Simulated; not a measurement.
# How long does CCSD(T) take for CH5BFGaO?

CH5BFGaO has 10 atoms, and is taken here as neutral and with spin multiplicity 1. A run at the CCSD(T)/def2-TZVPP level (242 basis functions) took 58 s, on 4 threads of an Intel Xeon 6975P-C (Granite Rapids).

Neighbour distances include: Ga–F 2.18 Å, Ga–O 1.85 Å, C–F 1.44 Å, B–O 1.32 Å. Single points, computed with an electronic-structure code. Each run used 4 threads of an Intel Xeon 6975P-C (Granite Rapids).

| Method | Basis | Energy (hartree) | Correlation energy (hartree) | HOMO–LUMO gap (eV) | Dipole (D) | Wall time | Notes |
| --- | --- | --- | --- | --- | --- | --- | --- |
| LDA | def2-TZVPP (242 functions) | −2161.17811 | – | 5.21 | – | 0.90 s |  |
| BLYP-D4 | def2-TZVPP (242 functions) | −2166.07863 | – | 5.39 | – | 1.6 s |  |
| B97M-V | def2-TZVPP (242 functions) | −2165.63789 | – | 5.96 | – | 4.7 s |  |
| r²SCAN-D4 | def2-TZVPP (242 functions) | −2165.92181 | – | 6.09 | 1.89 | 2.7 s | also forces |
| CAM-B3LYP-D4 | def2-TZVPP (242 functions) | −2166.09353 | – | 10.08 | – | 2.4 s |  |
| HSE06-D4 | def2-TZVPP (242 functions) | −2165.52418 | – | 6.95 | – | 2.1 s |  |
| PBE0-D4 | def2-TZVPP (242 functions) | −2165.53704 | – | 7.72 | – | 1.8 s |  |
| PBE-QIDH | def2-TZVPP (242 functions) | −2165.16571 | – | – | – | 3.5 s | 13 frozen orbitals |
| MP2 | def2-QZVPP (467 functions) | −2164.52909 | −1.29118 | – | – | 16 s | 13 frozen orbitals |
| RPA@PBE | def2-TZVPP (242 functions) | −2164.67051 | −1.56553 | – | – | 3.7 s | 13 frozen orbitals |
| CCSD(T) | def2-TZVPP (242 functions) | −2164.23112 | −1.04497 | – | – | 58 s | 13 frozen orbitals |

On like hardware and at like settings, PBE-QIDH/def2-TZVPP took about 2.2 times as long as BLYP-D4/def2-TZVPP, RPA@PBE/def2-TZVPP about 2.3 times and CCSD(T)/def2-TZVPP about 36 times. No ratio to BLYP-D4/def2-TZVPP is drawn for r²SCAN-D4/def2-TZVPP or MP2/def2-QZVPP, since the runs differ in settings.

The CCSD(T)/def2-TZVPP run was launched with `dft run in.yaml --threads 4 --pin off --events-out ev --progress --plain --max-ram 10444MiB`.

Each time is the wall time of a single run on a host shared with other jobs, which makes it rough. The program was a development build of December 2026, and later builds may differ in speed. Unless noted, its times include a search for a lower state from other starts. Results belong to these settings; their convergence is not shown here.
